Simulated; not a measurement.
# C4H6F3NSi at 3 levels of theory: results, times and hardware

C4H6F3NSi (SMILES C[SiH](CC#N)C(F)(F)F) has 15 atoms, and is taken here as neutral and with spin multiplicity 1. A run at the CCSD(T)/def2-SVP level (160 basis functions) finished in 3.3 min, on 2 threads of an Intel Xeon at 2.5 GHz (Skylake/Cascade Lake).

Neighbour distances include: Si–C 1.86 to 1.93 Å, C–F 1.35 to 1.36 Å, C–N 1.16 Å, C–C 1.45 Å. Single points, computed with an electronic-structure code. Hardware for each run: 2 threads of an Intel Xeon at 2.5 GHz (Skylake/Cascade Lake).

| Method | Basis | Energy (hartree) | Correlation energy (hartree) | Wall time | Notes |
| --- | --- | --- | --- | --- | --- |
| MP2 | def2-TZVPP (374 functions) | −798.61002 | −1.70300 | 54 s | 13 frozen orbitals |
| CCSD(T) | def2-SVP (160 functions) | −797.61691 | −1.42879 | 3.3 min | 13 frozen orbitals |

No ratio is drawn from the two times, since the runs differ in settings.

Another geometry was used too. Neighbour distances include: Si–C 1.89 to 1.96 Å, C–F 1.35 Å, C–N 1.14 Å, C–C 1.43 Å. Single point, computed with an electronic-structure code. Settings: def2-SVP (160 functions); no search from other starts. r²SCAN-D4 took 6.6 s on 2 threads of an Intel Xeon at 2.5 GHz (Skylake/Cascade Lake). Result: energy −799.06390 hartree, HOMO–LUMO gap 7.69 eV.

The CCSD(T)/def2-SVP run was launched with `dft run input.yaml --threads 2 --pin off --max-ram 5220MiB --events-out events.jsonl --progress --plain --runs-dir runs`.

Each time is the wall time of a single run on a shared host, where other jobs can slow it. The times of the program are those of a development build of December 2026. Unless noted, its times include a search for a lower state from other starts. Results belong to these settings; their convergence is not shown here.
